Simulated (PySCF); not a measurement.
# C3H8BP: results and run times by method

C3H8BP (SMILES PBC1CC1) has 13 atoms, and is taken here as neutral and with spin multiplicity 1. An NMR calculation at the B3LYP/pcSseg-2 level (299 basis functions) needed 40 s in PySCF, on 1 thread of an Arm Neoverse V1. Every run below took under a minute.

Neighbour distances include: B–P 1.89 Å, C–C 1.48 to 1.53 Å, B–C 1.54 Å, P–H 1.42 Å. NMR calculations, run with PySCF 2.14.0 (with in-house routines). Settings: pcSseg-2 (299 functions); density fitting. Each run used 1 thread of an Arm Neoverse V1.

| Method | Mean C shielding (ppm) | Mean H shielding (ppm) | HOMO–LUMO gap (eV) | Wall time |
| --- | --- | --- | --- | --- |
| OPBE | 167.1 | 28.68 | 4.08 | 54 s |
| PBE | 161.8 | 28.67 | 3.97 | 59 s |
| B3LYP | 164.4 | 29.05 | 5.54 | 40 s |
| CAM-B3LYP | 169.3 | 29.00 | 8.27 | 57 s |
| PBE0 | 169.2 | 28.84 | 5.93 | 48 s |

On like hardware and at like settings, PBE0 took about 0.81 times as long as PBE. A ratio under one can come from fewer iterations or a quieter host.

Times are wall-clock times, each measured once on a host shared with other jobs, which makes it rough. Results belong to these settings; their convergence is not shown here.
